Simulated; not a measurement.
# CHBFK at 3 levels of theory: results, times and hardware

CHBFK (SMILES F[B]1[CH+][K-]1) has 5 atoms, and is taken here as neutral and with spin multiplicity 1. A run at the CCSD(T)/def2-TZVPP level (140 basis functions) took 15 s, on 2 threads of an Arm Neoverse V2.

Neighbour distances include: K–C 2.61 Å, K–B 3.21 Å, B–F 1.33 Å, B–C 1.33 Å. Single points, run with an electronic-structure code. Each run used 2 threads of an Arm Neoverse V2.
- PBE0 (def2-TZVPD, 159 functions; also forces): 2.6 s; energy −763.03063 hartree, HOMO–LUMO gap 3.08 eV, dipole 9.43 D
- CCSD(T) (def2-TZVPP, 140 functions; 8 frozen orbitals): 15 s; energy −762.49413 hartree, correlation energy −0.71848 hartree

No ratio is drawn from the two times, since the runs differ in settings.

Another geometry was used too. Neighbour distances include: K–C 2.66 Å, K–B 3.12 Å, B–F 1.34 Å, B–C 1.34 Å. Single point, computed with an electronic-structure code. Settings: def2-SVP (71 functions); no search from other starts. r²SCAN-D4 took 1.0 s on 2 threads of an Arm Neoverse V2. Result: energy −762.98718 hartree.

The CCSD(T)/def2-TZVPP run was launched with `dft run input.yaml --threads 2 --pin off --max-ram 4350MiB --events-out events.jsonl --progress --plain --runs-dir runs`.

Each time is the wall time of a single run on a shared host, where other jobs can slow it. The program was a development build of December 2026, and later builds may differ in speed. Unless noted, its times include a search for a lower state from other starts. Results belong to these settings; their convergence is not shown here.
